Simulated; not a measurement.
# Ag4F4: results and run times by method

Ag4F4 has 8 atoms, and is taken here as neutral and with spin multiplicity 3, which need not be its ground state. A run at the PBE0-D4/def2-TZVP level (284 basis functions) took 3.1 min, on 4 threads of an Arm Neoverse N1. Every run below took under five minutes.

Neighbour distances: Ag–Ag 3.13 to 3.14 Å, Ag–F 2.30 Å. Single points, run with an electronic-structure code. Settings: def2-TZVP (284 functions); unrestricted; no search from other starts; core potential. Each run used 4 threads of an Arm Neoverse N1.
- PBE-D4 (started from an earlier run): 41 s; energy −987.23667 hartree
- r²SCAN-D4 (started from an earlier run): 2.5 min; energy −987.59380 hartree
- PBE0-D4: 3.1 min; energy −987.11103 hartree

No ratio to PBE-D4 is drawn for r²SCAN-D4 or PBE0-D4, because of different settings or a start from an earlier run.

The PBE0-D4 run was launched with `dft run in.yaml --threads 4 --pin off --events-out ev --progress --plain --max-ram 8704MiB`.

Each time is the wall time of a single run on a host shared with other jobs, which makes it rough. The program was a development build of December 2026, and later builds may differ in speed. The results hold for the settings shown, and need not be converged.
